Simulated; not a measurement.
# Timings for C2H4BNa: HF and r²SCAN

C2H4BNa has 8 atoms, and is taken here as neutral and with spin multiplicity 1. A run at the r²SCAN-D4/def2-SVP level (77 basis functions) needed 2.4 s, on 1 thread of an Arm Neoverse V1. Every run below took under ten seconds.

Neighbour distances: Na–C 2.27 Å, Na–B 2.43 Å, B–C 1.32 Å, C–H 1.08 to 1.09 Å. No bond of normal length joins CBNa and CH4, which come within 2.48 Å. Single points, computed with an electronic-structure code. Hardware for each run: 1 thread of an Arm Neoverse V1.

| Method | Basis | Energy (hartree) | Wall time | Notes |
| --- | --- | --- | --- | --- |
| r²SCAN-D4 | def2-SVP (77 functions) | −265.27869 | 2.4 s | no search from other starts |
| HF | STO-3G (28 functions) | −261.02893 | 0.18 s |  |

No ratio is drawn from the two times, since the runs differ in settings.

The r²SCAN-D4/def2-SVP run was launched with `dft run input.yaml --threads 1 --pin off --max-ram 2610MiB --events-out events.jsonl --progress --plain --runs-dir runs`.

Each time is the wall time of a single run on a shared host, where other jobs can slow it. The times of the program are those of a development build of December 2026. Unless noted, its times include a search for a lower state from other starts. Results belong to these settings; their convergence is not shown here.
